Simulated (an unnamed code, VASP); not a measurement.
# In11GaSbAs11 at 3 levels of theory: results, times and hardware

The system is an interface cell of composition In11GaSbAs11. A run at the HSE06 level (24 atoms, 4×3×1 k mesh) took 23 s in the unnamed code, on one NVIDIA GB200 GPU and 8 threads of an Arm Neoverse V2.

Cell: 24 atoms, edges of 4.323, 6.113 and 25.769 Å, angles of 90°. Single points with forces, populations and analysis of states, computed with the unnamed code. Settings: a 4×3×1 k mesh; no spin polarisation. Each one ran with one NVIDIA GB200 GPU and 8 threads of an Arm Neoverse V2.
- r²SCAN (plane waves to 500 eV with PAW): 3.2 s; gap 0.03 eV, largest force 0.067 eV/Å
- HSE06 (plane waves to 420 eV with PAW): 23 s; gap 0.30 eV, largest force 0.125 eV/Å

No cost ratio is given, since the runs differ in settings.

The cell is the same as above. Single points with forces and stress, computed with VASP 6.6.1. Settings: no spin polarisation.
- PBEsol (plane waves to 400 eV with PAW (As, Ga_d, In_d, Sb); 6×4×1 mesh; also fields on a grid): gap 0.06 eV, largest force 0.040 eV/Å
- r²SCAN (plane waves to 440 eV with PAW (As, Ga_d, In_d, Sb); 4×3×1 mesh): gap 0.05 eV, largest force 0.043 eV/Å

The HSE06 run was launched with `dft run in.yaml --threads 8 --pin off --max-ram 118750MiB --runs-dir r --events-out ev --progress --plain --backend cuda --devices 0, --max-vram 170GiB`.

Times are wall-clock times, each measured once on a host shared with other jobs, which makes it rough. Other jobs may have used the GPU too. The times of the unnamed code are those of a development build of December 2026. Gaps lie between the cell's highest filled and lowest empty level on the k mesh. Results belong to these settings; their convergence is not shown here.
